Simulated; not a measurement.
# C3H9LiSi at 2 levels of theory: results, times and hardware

C3H9LiSi has 14 atoms, and is taken here as neutral and with spin multiplicity 1. A run at the r²SCAN-D4/def2-SVP level (114 basis functions) finished in 5.4 s, on 2 threads of an Intel Xeon at 2.5 GHz (Skylake/Cascade Lake).

Neighbour distances include: Si–C 1.91 Å, Li–Si 2.54 Å, C–C 1.52 Å, Li–C 2.27 Å. Single points, run with an electronic-structure code. Each one ran with 2 threads of an Intel Xeon at 2.5 GHz (Skylake/Cascade Lake).
- r²SCAN-D4 (def2-SVP, 114 functions; no search from other starts): 5.4 s; energy −416.32921 hartree
- HF (STO-3G, 38 functions): 0.63 s; energy −410.33327 hartree

No cost ratio is given, since the runs differ in settings.

The r²SCAN-D4/def2-SVP run was launched with `dft run input.yaml --threads 2 --pin off --max-ram 4350MiB --events-out events.jsonl --progress --plain --runs-dir runs`.

Times are wall-clock times, each measured once on a shared host, where other jobs can slow it. The times of the program are those of a development build of December 2026. Unless noted, its times include a search for a lower state from other starts. The results hold for the settings shown, and need not be converged.
